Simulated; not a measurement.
# The cost of calculations on Ga48BiHO71

The system is a supercell of composition Ga48BiHO71. A run at the HSE06 level (121 atoms, 1×1×1 shifted k mesh) needed 55 s, on one NVIDIA GB200 GPU and 8 threads of an Arm Neoverse V2.

Cell: 121 atoms, edges of 12.277, 9.142 and 11.621 Å, angles of 90°, 103.7° and 90°, 10.47 Å³ per atom. Single point with forces, populations and analysis of states, run with an electronic-structure code. Settings: plane waves to 420 eV with PAW; a 1×1×1 shifted k mesh; no spin polarisation; symmetry off. HSE06 took 55 s on one NVIDIA GB200 GPU and 8 threads of an Arm Neoverse V2. Result: gap 2.06 eV, largest force 0.545 eV/Å.

The forces show that the atoms are well away from equilibrium.

Starting cell: 121 atoms, edges of 12.277, 9.142 and 11.621 Å, angles of 90°, 103.7° and 90°, 10.47 Å³ per atom. Its atoms' positions may differ from those above. Relaxation of the atoms, run with an electronic-structure code. Further output: populations. Settings: plane waves to 420 eV with PAW; a 1×1×1 shifted k mesh; no spin polarisation; symmetry off. PBEsol took 26 s on one NVIDIA GB200 GPU and 8 threads of an Arm Neoverse V2. Result: gap 0.94 eV.

The HSE06 run was launched with `dft run in.yaml --threads 8 --pin off --max-ram 118750MiB --runs-dir r --events-out ev --progress --plain --backend cuda --devices 0, --max-vram 170GiB`.

Each time is the wall time of a single run on a host shared with other jobs, which makes it rough. Other jobs may have used the GPU too. The times of the program are those of a development build of December 2026. Gaps lie between the cell's highest filled and lowest empty level on the k mesh. The results hold for the settings shown, and need not be converged.
